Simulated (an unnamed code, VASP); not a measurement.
# How long does r²SCAN take for PdAg2S2?

The system is a crystal of composition PdAg2S2. A run at the r²SCAN level (5 atoms, 12×12×4 k mesh) took 23 s in the unnamed code, on 1 thread of an Intel Xeon Platinum 8488C (Sapphire Rapids).

Starting cell: 5 atoms, space group P-3m1, edges of 4.171, 4.171 and 6.855 Å, angles of 90°, 90° and 120°, 20.65 Å³ per atom. Relaxation of cell and atoms, run with VASP 6.6.1. Settings: plane waves to 500 eV with PAW (Ag, Pd, S); a 3×3×2 k mesh; no spin polarisation; PBE. Result: relaxed volume 18.37 Å³/atom, no gap.

Another cell: 5 atoms, space group P-3m1, edges of 3.451, 3.451 and 8.880 Å, angles of 90°, 90° and 120°, 18.32 Å³ per atom. Single point with forces and stress, computed with the unnamed code. Settings: plane waves to 500 eV with PAW; a 12×12×4 k mesh; no spin polarisation. r²SCAN took 23 s on 1 thread of an Intel Xeon Platinum 8488C (Sapphire Rapids). Result: no gap, pressure −1.8 GPa, largest force 0.077 eV/Å.

The r²SCAN run was launched with `dft run input.yaml --threads 1 --pin off --max-ram 2560MiB --backend cpu --events-out ev --progress --plain --runs-dir out`.

Times are wall-clock times, each measured once on a host shared with other jobs, which makes it rough. The times of the unnamed code are those of a development build of December 2026. The 3×3×2 mesh is coarse, and a denser one would cost more. The results hold for the settings shown, and need not be converged.
